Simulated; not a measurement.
The cost of calculations on ZnO2

The system is a crystal of composition ZnO2. A run at the r²SCAN level (6 atoms, 12×12×4 k mesh) took 79 s, on 1 thread of an Intel Xeon at 2.7 GHz.

Cell: 6 atoms, space group P-3m1, edges of 3.353, 3.353 and 10.398 Å, angles of 90°, 90° and 120°, 16.87 Å³ per atom. Single points with forces, stress and populations, computed with an electronic-structure code. Settings: spin-polarised.

Method  Basis        k mesh   Gap (eV)  Pressure (GPa)  Largest force (eV/Å)  Net moment (μB)  Wall time  Hardware
PBE     PAW, 420 eV  6×6×2    0.41      0.0             0.050                 1.99             3.7 s      4 threads, Intel Xeon at 2.7 GHz
r²SCAN  PAW, 500 eV  12×12×4  0.81      −3.4            0.870                 2.00             79 s       1 thread, Intel Xeon at 2.7 GHz

No ratio is drawn from the two times, since the runs differ in hardware and settings.

The r²SCAN run was launched with:
    dft run input.yaml --threads 1 --pin off --max-ram 2560MiB --backend cpu --events-out ev --progress --plain --runs-dir out

Times are wall-clock times, each measured once on a shared host, where other jobs can slow it. The program was a development build of December 2026, and later builds may differ in speed. With spin, its times can include a search for a lower state. Gaps are read on the k mesh, which can miss the band edges. Some runs may not have reached the lowest state. The results hold for the settings shown, and need not be converged.
